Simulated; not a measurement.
# The cost of calculations on ZnBNHSe

ZnBNHSe has 5 atoms, and is taken here with a charge of +1 and with spin multiplicity 1. A run at the CCSD(T)/def2-TZVP level (164 basis functions) took 98 s, on 2 threads of an Intel Xeon at 2.7 GHz. Every run below took under five minutes.

Neighbour distances include: Zn–Se 2.41 Å, B–Se 1.92 Å, Zn–N 2.11 Å, Zn–B 2.15 Å. Single points, run with an electronic-structure code. Hardware for each run: 2 threads of an Intel Xeon at 2.7 GHz.

| Method | Basis | Energy (hartree) | Correlation energy (hartree) | HOMO–LUMO gap (eV) | Wall time | Notes |
| --- | --- | --- | --- | --- | --- | --- |
| PBE0 | def2-TZVPD (191 functions) | −4260.30359 | – | 2.72 | 6.9 s | also forces |
| CCSD(T) | def2-TZVP (164 functions) | −4258.33537 | −1.16071 | – | 98 s | 16 frozen orbitals |

No cost ratio is given, since the runs differ in settings.

The CCSD(T)/def2-TZVP run was launched with `dft run input.yaml --threads 2 --pin off --max-ram 4350MiB --events-out events.jsonl --progress --plain --runs-dir runs`.

Each time is the wall time of a single run on a host shared with other jobs, which makes it rough. The times of the program are those of a development build of December 2026. Unless noted, its times include a search for a lower state from other starts. The results hold for the settings shown, and need not be converged.
